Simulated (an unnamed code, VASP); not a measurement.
Timings for CdSnS2: r²SCAN

The system is a crystal of composition CdSnS2. A relaxation of cell and atoms at the r²SCAN+rVV10 level (4 atoms, 6×6×6 k mesh) took 3.9 min in the unnamed code, on 2 threads of an AMD EPYC (Zen 3).

Starting cell: 4 atoms, space group R3m, edges of 8.218 Å, angles of 28.8°, 28.43 Å³ per atom. Relaxation of cell and atoms, run with the unnamed code. Further output: fields on a grid. Settings: plane waves to 500 eV with PAW; a 6×6×6 k mesh; no spin polarisation. r²SCAN+rVV10 took 3.9 min on 2 threads of an AMD EPYC (Zen 3). Result: relaxed volume 28.83 Å³/atom, gap 0.98 eV.

Another cell: 8 atoms, space group P3m1, edges of 8.058, 8.057 and 13.915 Å, angles of 30.3°, 30.3° and 29.2°, 24.89 Å³ per atom. Single point with forces, stress and fields on a grid, computed with VASP 6.6.1. Settings: plane waves to 500 eV with PAW (Cd, S, Sn_d); a 6×6×4 k mesh; no spin polarisation; PBEsol. Result: gap 0.80 eV, pressure 0.2 GPa, largest force 0.040 eV/Å.

The r²SCAN+rVV10 run was launched with:
    dft run input.yaml --threads 2 --pin off --max-ram 2211MiB --backend cpu --events-out ev --progress --plain --runs-dir out

Each time is the wall time of a single run on a shared host, where other jobs can slow it. The times of the unnamed code are those of a development build of December 2026. Gaps are read on the k mesh, which can miss the band edges. The results hold for the settings shown, and need not be converged.
